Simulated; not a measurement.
# Timings for Ca2Ga30Sb32: PBEsol and HSE06

The system is a supercell of composition Ca2Ga30Sb32. A run at the HSE06 level (64 atoms, 1×1×1 shifted k mesh) needed 87 s, on one NVIDIA GB300 GPU and 8 threads of an Arm Neoverse V2. Every run below took under five minutes.

Cell: 64 atoms, edges of 12.227 Å, angles of 90°, 28.56 Å³ per atom. Single point with forces, populations and analysis of states, run with an electronic-structure code. Settings: plane waves to 420 eV with PAW; a 1×1×1 shifted k mesh; no spin polarisation; symmetry off. HSE06 took 87 s on one NVIDIA GB300 GPU and 8 threads of an Arm Neoverse V2. Result: largest force 0.164 eV/Å.

At one k point in this cell, the results of HSE06 may be off.

Starting cell: 64 atoms, edges of 12.227 Å, angles of 90°, 28.56 Å³ per atom. Its atoms' positions may differ from those above. Relaxation of the atoms, run with an electronic-structure code. Further output: populations. Settings: plane waves to 420 eV with PAW; a 1×1×1 shifted k mesh; no spin polarisation; symmetry off. PBEsol took 41 s on one NVIDIA GB300 GPU and 8 threads of an Arm Neoverse V2. Result: gap 0.01 eV.

The HSE06 run was launched with `dft run in.yaml --threads 8 --pin off --max-ram 118750MiB --runs-dir r --events-out ev --progress --plain --backend cuda --devices 0,`.

Times are wall-clock times, each measured once on a host shared with other jobs, which makes it rough. Other jobs may have used the GPU too. The program was a development build of December 2026, and later builds may differ in speed. Gaps lie between the cell's highest filled and lowest empty level on the k mesh. Results belong to these settings; their convergence is not shown here.
